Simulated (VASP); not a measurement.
# Timings for Na5Li3Ti5O14: PBE and r²SCAN

The system is a periodic cell of composition Na5Li3Ti5O14. A run at the r²SCAN level (27 atoms, 4×3×3 k mesh) needed 10 min in VASP, on one NVIDIA H100 GPU and 4 MPI ranks on an AMD EPYC 7R13 (Zen 3).

Cell: 27 atoms, space group P1, edges of 5.234, 7.042 and 8.266 Å, angles of 90.4°, 101.4° and 97.3°, 10.96 Å³ per atom. Single points with forces, stress and field gradients, run with VASP 6.6.1. Settings: a 4×3×3 k mesh; no spin polarisation. Each one ran with one NVIDIA H100 GPU and 4 MPI ranks on an AMD EPYC 7R13 (Zen 3).

| Method | Basis | Gap (eV) | Pressure (GPa) | Largest force (eV/Å) | Wall time |
| --- | --- | --- | --- | --- | --- |
| PBE | PAW (Li_sv, Na_pv, O, Ti_sv), 650 eV | 3.18 | −0.8 | 0.092 | 5.9 min |
| r²SCAN | PAW (Li_sv, Na_pv, O, Ti_sv), 720 eV | 3.61 | −4.7 | 0.239 | 10 min |

No cost ratio is given, since the runs differ in settings. The time of r²SCAN includes a first step with PBE, which took 5.0 min. A busy host probably lengthened the run of PBE.

Each step of the r²SCAN run was launched with `mpirun -np 4 vasp_std > vasp.out`.

Times are wall-clock times, each measured once on a shared host, where other jobs can slow it. Other jobs may have used the GPU too. Gaps are read on the k mesh, which can miss the band edges. The results hold for the settings shown, and need not be converged.
